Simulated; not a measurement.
# What PBE and PBE0 cost for Ge4N6H10

Ge4N6H10 has 20 atoms, and is taken here with a charge of +1 and with spin multiplicity 2. A run at the PBE0-D4/def2-SVP level (262 basis functions) needed 74 s, on 4 threads of an Arm Neoverse V1. Every run below took under five minutes.

Neighbour distances: Ge–N 1.86 to 1.88 Å, Ge–H 1.55 Å, N–H 1.03 Å. Single points, run with an electronic-structure code. Settings: def2-SVP (262 functions); unrestricted; no search from other starts. Each one ran with 4 threads of an Arm Neoverse V1.

| Method | Energy (hartree) | Wall time | Notes |
| --- | --- | --- | --- |
| PBE-D4 | −8639.51417 | 28 s | started from an earlier run |
| PBE0-D4 | −8639.72594 | 74 s |  |
| r²SCANh-D4 | −8640.88544 | 73 s | started from an earlier run |

No ratio to PBE-D4 is drawn for PBE0-D4 or r²SCANh-D4, because of different settings or a start from an earlier run.

The PBE0-D4 run was launched with `dft run in.yaml --threads 4 --pin off --events-out ev --progress --plain --max-ram 6963MiB`.

Times are wall-clock times, each measured once on a host shared with other jobs, which makes it rough. The times of the program are those of a development build of December 2026. The results hold for the settings shown, and need not be converged.
